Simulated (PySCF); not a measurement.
# C8H16OP at 2 levels of theory: results, times and hardware

C8H16OP (SMILES COC[PH+](C)C1=CCCC1) has 26 atoms, and is taken here with a charge of +1 and with spin multiplicity 1. An NMR calculation at the PBE0/pcSseg-1 level (257 basis functions) needed 52 s in PySCF, on 1 thread of an Arm Neoverse V2. Every run below took under five minutes.

Neighbour distances include: C–P 1.77 to 1.83 Å, C–O 1.38 to 1.41 Å, C–C 1.35 to 1.54 Å, P–H 1.41 Å. NMR calculations, computed with PySCF 2.14.0 (with in-house routines). Settings: pcSseg-1 (257 functions); density fitting. Each one ran with 1 thread of an Arm Neoverse V2.

| Method | Mean C shielding (ppm) | Mean H shielding (ppm) | HOMO–LUMO gap (eV) | Wall time | Notes |
| --- | --- | --- | --- | --- | --- |
| KT2 | 119.6 | 27.73 | 4.39 | 71 s |  |
| PBE0 | 118.9 | 27.87 | 6.61 | 52 s | continuum solvent, benzene |

No ratio is drawn from the two times, since the runs differ in settings.

Each time is the wall time of a single run on a host shared with other jobs, which makes it rough. Results belong to these settings; their convergence is not shown here.
